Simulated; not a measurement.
# BSi2H5OF at 2 levels of theory: results, times and hardware

BSi2H5OF (SMILES B[Si](F)O[SiH3]) has 10 atoms, and is taken here as neutral and with spin multiplicity 2. A run at the r²SCAN-D4/def2-SVP level (103 basis functions) needed 3.6 s, on 2 threads of an Arm Neoverse V2. Every run below took under ten seconds.

Neighbour distances include: Si–F 1.63 Å, Si–O 1.61 to 1.62 Å, B–Si 1.86 Å, Si–H 1.46 Å. Single points, run with an electronic-structure code. Settings: unrestricted. Each run used 2 threads of an Arm Neoverse V2.

| Method | Basis | Energy (hartree) | Wall time | Notes |
| --- | --- | --- | --- | --- |
| r²SCAN-D4 | def2-SVP (103 functions) | −781.47815 | 3.6 s | no search from other starts |
| HF | STO-3G (38 functions) | −770.35328 | 0.22 s |  |

No ratio is drawn from the two times, since the runs differ in settings.

The r²SCAN-D4/def2-SVP run was launched with `dft run input.yaml --threads 2 --pin off --max-ram 4350MiB --events-out events.jsonl --progress --plain --runs-dir runs`.

Times are wall-clock times, each measured once on a shared host, where other jobs can slow it. The program was a development build of December 2026, and later builds may differ in speed. Unless noted, its times include a search for a lower state from other starts. Results belong to these settings; their convergence is not shown here.
